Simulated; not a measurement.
AlSiH3OF2: results and run times by method

AlSiH3OF2 (SMILES [F][AlH][O][SiH2]F) has 8 atoms, and is taken here as neutral and with spin multiplicity 1. A run at the MP2/def2-TZVPP level (219 basis functions) needed 16 s, on 1 thread of an AMD EPYC (Zen 3).

Neighbour distances include: Si–F 1.62 Å, Al–F 1.66 Å, Si–O 1.63 Å, Al–O 1.69 Å. Single points, run with an electronic-structure code. Each one ran with 1 thread of an AMD EPYC (Zen 3).

Method   Basis                       Energy (hartree)  Correlation energy (hartree)  HOMO–LUMO gap (eV)  Dipole (D)  Wall time  Notes
PBE0     def2-TZVPD (233 functions)  −808.51431        –                             8.23                1.97        31 s       also forces
MP2      def2-TZVPP (219 functions)  −807.67908        −0.92958                      –                   –           16 s       13 frozen orbitals
CCSD(T)  def2-SVP (93 functions)     −806.94274        −0.74736                      –                   –           19 s       13 frozen orbitals

No ratio to PBE0/def2-TZVPD is drawn for MP2/def2-TZVPP or CCSD(T)/def2-SVP, since the runs differ in settings.

Another geometry was used too. Neighbour distances include: Si–F 1.60 Å, Al–F 1.65 Å, Si–O 1.63 Å, Al–O 1.67 Å. Single point, run with an electronic-structure code. Settings: def2-SVP (93 functions); no search from other starts. r²SCAN-D4 took 5.7 s on 1 thread of an AMD EPYC (Zen 3). Result: energy −808.30190 hartree, HOMO–LUMO gap 7.06 eV.

The MP2/def2-TZVPP run was launched with:
    dft run input.yaml --threads 1 --pin off --max-ram 2610MiB --events-out events.jsonl --progress --plain --runs-dir runs

Times are wall-clock times, each measured once on a host shared with other jobs, which makes it rough. The program was a development build of December 2026, and later builds may differ in speed. Unless noted, its times include a search for a lower state from other starts. Results belong to these settings; their convergence is not shown here.
